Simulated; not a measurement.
How long does CCSD(T) take for Si3H6ClF?

Si3H6ClF has 11 atoms, and is taken here as neutral and with spin multiplicity 1. A run at the CCSD(T)/def2-TZVPP level (283 basis functions) took 6.5 s, on one NVIDIA H100 GPU and 4 threads of an AMD EPYC 7R13 (Zen 3).

Neighbour distances: Si–Cl 2.07 Å, Si–Si 2.34 Å, Si–F 1.60 Å, Si–H 1.48 to 1.49 Å. The geometry need not be a minimum. Single points, computed with an electronic-structure code.

Method     Basis                       Energy (hartree)  Correlation energy (hartree)  HOMO–LUMO gap (eV)  Wall time  Hardware                                            Notes
BLYP-D4    def2-TZVPP (283 functions)  −1432.30957       –                             –                   2.1 s      4 threads, AMD EPYC 7R13 (Zen 3)
PBE-D4     def2-TZVPP (283 functions)  −1431.58542       –                             –                   1.8 s      4 threads, AMD EPYC 7R13 (Zen 3)
B97M-V     def2-TZVPP (283 functions)  −1431.94425       –                             –                   8.5 s      4 threads, AMD EPYC 7R13 (Zen 3)
r²SCAN-D4  def2-TZVPP (283 functions)  −1432.17001       –                             –                   3.8 s      4 threads, AMD EPYC 7R13 (Zen 3)
B3LYP-D4   def2-TZVPP (283 functions)  −1432.41979       –                             –                   3.2 s      4 threads, AMD EPYC 7R13 (Zen 3)
PBE0-D4    def2-TZVPP (283 functions)  −1431.71271       –                             6.86                3.6 s      4 threads, AMD EPYC 7R13 (Zen 3)
ωB97M-V    def2-TZVPP (283 functions)  −1432.19258       –                             –                   8.0 s      4 threads, AMD EPYC 7R13 (Zen 3)
PBE-QIDH   def2-TZVPP (283 functions)  −1431.35375       –                             –                   6.0 s      4 threads, AMD EPYC 7R13 (Zen 3)                    21 frozen orbitals
MP2        def2-QZVPP (517 functions)  −1430.35378       −0.87819                      –                   7.0 s      1 × NVIDIA H100 + 4 threads, AMD EPYC 7R13 (Zen 3)  21 frozen orbitals
RPA@PBE    def2-TZVPP (283 functions)  −1430.76160       −1.40798                      –                   4.6 s      4 threads, AMD EPYC 7R13 (Zen 3)                    21 frozen orbitals
CCSD(T)    def2-TZVPP (283 functions)  −1430.33716       −0.90626                      –                   6.5 s      1 × NVIDIA H100 + 4 threads, AMD EPYC 7R13 (Zen 3)  21 frozen orbitals

With matching settings and hardware, ωB97M-V/def2-TZVPP took about 4.4 times as long as PBE-D4/def2-TZVPP, PBE-QIDH/def2-TZVPP about 3.3 times and RPA@PBE/def2-TZVPP about 2.5 times. No ratio to PBE-D4/def2-TZVPP is drawn for MP2/def2-QZVPP or CCSD(T)/def2-TZVPP, since the runs differ in hardware or settings.

Neighbour distances at the start: Si–Cl 2.07 Å, Si–Si 2.34 to 2.35 Å, Si–F 1.63 Å, Si–H 1.48 to 1.49 Å. Geometry optimisation, run with an electronic-structure code. Settings: def2-TZVP (215 functions). PBE0-D4 took 37 s on one NVIDIA H100 GPU and 4 threads of an AMD EPYC 7R13 (Zen 3). Result: energy −1431.71155 hartree, dipole 1.72 D.

The CCSD(T)/def2-TZVPP run was launched with:
    dft run in.yaml --threads 4 --pin off --events-out ev --progress --plain --max-ram 66560MiB --backend cuda --devices 0, --max-vram 37GiB

Each time is the wall time of a single run on a shared host, where other jobs can slow it. Other jobs may have used the GPU too. The times of the program are those of a development build of December 2026. Unless noted, its times include a search for a lower state from other starts. Results belong to these settings; their convergence is not shown here.
